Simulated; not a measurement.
InSiHOF: results and run times by method

InSiHOF (SMILES O[Si][In][F]) has 5 atoms, and is taken here as neutral and with spin multiplicity 2. A run at the r²SCAN-D4/def2-SVP level (77 basis functions) took 2.6 s, on 1 thread of an Intel Xeon 6975P-C (Granite Rapids). Every run below took under ten seconds.

Neighbour distances: In–Si 2.89 Å, In–F 2.12 Å, Si–O 1.65 Å, O–H 0.96 Å. Single points, computed with an electronic-structure code. Settings: unrestricted. Hardware for each run: 1 thread of an Intel Xeon 6975P-C (Granite Rapids).

Method     Basis                    Energy (hartree)  Wall time  Notes
r²SCAN-D4  def2-SVP (77 functions)  −655.05604        2.6 s      no search from other starts; core potential
HF         STO-3G (47 functions)    −6140.83643       2.0 s

No cost ratio is given, since the runs differ in settings.

The r²SCAN-D4/def2-SVP run was launched with:
    dft run input.yaml --threads 1 --pin off --max-ram 2610MiB --events-out events.jsonl --progress --plain --runs-dir runs

Times are wall-clock times, each measured once on a shared host, where other jobs can slow it. The times of the program are those of a development build of December 2026. Unless noted, its times include a search for a lower state from other starts. Results belong to these settings; their convergence is not shown here.
